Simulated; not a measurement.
# ZnSnN2 at 3 levels of theory: results, times and hardware

The system is a periodic cell of composition ZnSnN2. A run at the HSE06 level (32 atoms, 2×2×2 k mesh) finished in 4.9 min, on 8 threads of an Intel Xeon Platinum 8375C (Ice Lake). Every run below took under ten minutes.

Cell: 32 atoms, space group P1, edges of 11.633, 6.738 and 5.471 Å, angles of 90°, 90° and 90.1°, 13.40 Å³ per atom. Single points, computed with an electronic-structure code. Settings: plane waves to 420 eV with PAW; no spin polarisation.
- PBE (3×5×6 mesh): 60 s on 8 threads of an Intel Xeon Platinum 8375C (Ice Lake); gap 0.04 eV
- HSE06 (2×2×2 mesh; also analysis of states): 4.9 min on 8 threads of an Intel Xeon Platinum 8375C (Ice Lake); gap 0.84 eV
- PBE0 (2×2×2 mesh; also fields on a grid): 3.7 min on 8 threads of an Arm Neoverse V2; gap 1.51 eV

No ratio to PBE is drawn for HSE06 or PBE0, since the runs differ in hardware or settings.

The HSE06 run was launched with `dft run input.yaml --threads 8 --pin off --max-ram 32768MiB --backend cpu --events-out ev --progress --plain --runs-dir out`.

Each time is the wall time of a single run on a host shared with other jobs, which makes it rough. The program was a development build of December 2026, and later builds may differ in speed. Gaps are read on the k mesh, which can miss the band edges. Results belong to these settings; their convergence is not shown here.
